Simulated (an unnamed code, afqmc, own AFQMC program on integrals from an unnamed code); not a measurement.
# Timings for SnHO2: PBE and more

SnHO2 has 4 atoms, and is taken here as neutral and with spin multiplicity 2.

Neighbour distances: Sn–O 1.87 Å, Sn–H 1.70 Å. Single points, computed with the unnamed code. Settings: unrestricted; core potential.

| Method | Basis | Energy (hartree) | Correlation energy (hartree) | Wall time | Hardware | Notes |
| --- | --- | --- | --- | --- | --- | --- |
| PBE | def2-TZVP (118 functions) | −365.14481 | – | 17 s | 1 thread, AMD EPYC 7R13 (Zen 3) |  |
| r²SCAN | def2-TZVP (118 functions) | −365.29845 | – | 38 s | 1 thread, AMD EPYC 7R13 (Zen 3) |  |
| B3LYP | def2-TZVP (118 functions) | −365.35570 | – | 19 s | 1 thread, AMD EPYC 7R13 (Zen 3) |  |
| PBE0 | def2-TZVP (118 functions) | −365.12134 | – | 23 s | 1 thread, AMD EPYC 7R13 (Zen 3) |  |
| ωB97M-V | def2-TZVP (118 functions) | −365.18135 | – | 73 s | 1 thread, AMD EPYC 7R13 (Zen 3) |  |
| B2PLYP | def2-TZVP (118 functions) | −364.90045 | – | 33 s | 1 thread, AMD EPYC 7R13 (Zen 3) | 11 frozen orbitals |
| CCSD(T) | def2-TZVPP (126 functions) | −364.16954 | −0.57826 | 45 s | 1 × NVIDIA H100 + 1 thread, AMD EPYC 7R13 (Zen 3) | 11 frozen orbitals |
| CCSD(T) | def2-QZVPP (226 functions) | −364.22150 | −0.61975 | 74 s | 1 × NVIDIA H100 + 1 thread, AMD EPYC 7R13 (Zen 3) | 11 frozen orbitals |
| CCSDT(Q) | def2-SVP (59 functions) | −363.83742 | −0.44886 | 12 s | 1 × NVIDIA H100 + 1 thread, AMD EPYC 7R13 (Zen 3) | 11 frozen orbitals |

No ratio to PBE/def2-TZVP is drawn for the higher levels, because of different hardware or settings or searches for a lower state. ⟨S²⟩ of the unrestricted determinant reaches 1.41, against 0.75 for a pure spin state. The T1 diagnostic reaches 0.078, so coupled cluster is less dependable here than usual.

The geometry is the same as above. Single point, run with afqmc (an in-house AFQMC program). Settings: def2-TZVP (118 functions); unrestricted; 17 correlated electrons; integrals made beforehand. AFQMC/HF (phaseless, with the HF trial state; statistical error 2.92 millihartree) result: energy −364.17213 hartree.

The AFQMC/HF/def2-TZVP run was launched with `afqmc ham --method phaseless --trial hf --walkers 1200 --populations 20 --least-time 40 --time-step 0.005 --steps-per-block 20 --equilibration-blocks 112 --max-blocks 4000 --target-error 0.0012000000000000001 --factor-cut 1e-05 --start spin_pure --seed 948 --taylor-order 6`.

Each time is the wall time of a single run on a shared host, where other jobs can slow it. Other jobs may have used the GPU too. The times of the unnamed code are those of a development build of December 2026. Unless noted, its times include a search for a lower state from other starts. Results belong to these settings; their convergence is not shown here.
